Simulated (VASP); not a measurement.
MgZnS at 2 levels of theory: results, times and hardware

The system is a crystal of composition MgZnS. A run at the r²SCAN level (6 atoms, 10×10×6 k mesh) took 39 min in VASP, with 1 MPI rank on an Intel Xeon.

Cell: 6 atoms, space group Cmcm, edges of 6.308, 6.308 and 5.129 Å, angles of 90°, 90° and 146.7°, 18.66 Å³ per atom. Single points with forces and stress, run with VASP 6.6.1. Settings: a 10×10×6 k mesh; no spin polarisation.

Method  Basis                    Gap (eV)  Pressure (GPa)  Largest force (eV/Å)  Wall time  Hardware
PBE     PAW (Mg, S, Zn), 600 eV  none      −0.1            0.017                 19 min     1 MPI rank, virtual AMD Turin
r²SCAN  PAW (Mg, S, Zn), 660 eV  none      −1.8            0.057                 39 min     1 MPI rank, Intel Xeon

No ratio is drawn from the two times, since the runs differ in hardware and settings. The time of r²SCAN includes a first step with PBE, which took 12 min. A busy host probably lengthened the run of PBE.

Each step of the r²SCAN run was launched with:
    mpirun -np 1 vasp_std > vasp.out

Times are wall-clock times, each measured once on a shared host, where other jobs can slow it. Results belong to these settings; their convergence is not shown here.
